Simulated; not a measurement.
# C5H15NSn at 3 levels of theory: results, times and hardware

C5H15NSn has 22 atoms, and is taken here with a charge of +1 and with spin multiplicity 2. A run at the PBE0-D4/def2-TZVP level (326 basis functions) took 67 s, on 4 threads of an Intel Xeon at 2.5 GHz. Every run below took under five minutes.

Neighbour distances include: Sn–N 2.05 Å, Sn–C 2.17 Å, C–N 1.45 to 1.46 Å, C–C 1.53 Å. Single points, run with an electronic-structure code. Settings: def2-TZVP (326 functions); unrestricted; no search from other starts; core potential. Hardware for each run: 4 threads of an Intel Xeon at 2.5 GHz.

| Method | Energy (hartree) | Wall time | Notes |
| --- | --- | --- | --- |
| LDA | −465.70505 | 13 s | started from an earlier run |
| PBE-D4 | −468.06587 | 20 s | started from an earlier run |
| PBE0-D4 | −468.11551 | 67 s |  |

No ratio to PBE-D4 is drawn for PBE0-D4, since the runs differ in settings.

The PBE0-D4 run was launched with `dft run in.yaml --threads 4 --pin off --events-out ev --progress --plain --max-ram 4787MiB`.

Each time is the wall time of a single run on a shared host, where other jobs can slow it. The times of the program are those of a development build of December 2026. Results belong to these settings; their convergence is not shown here.
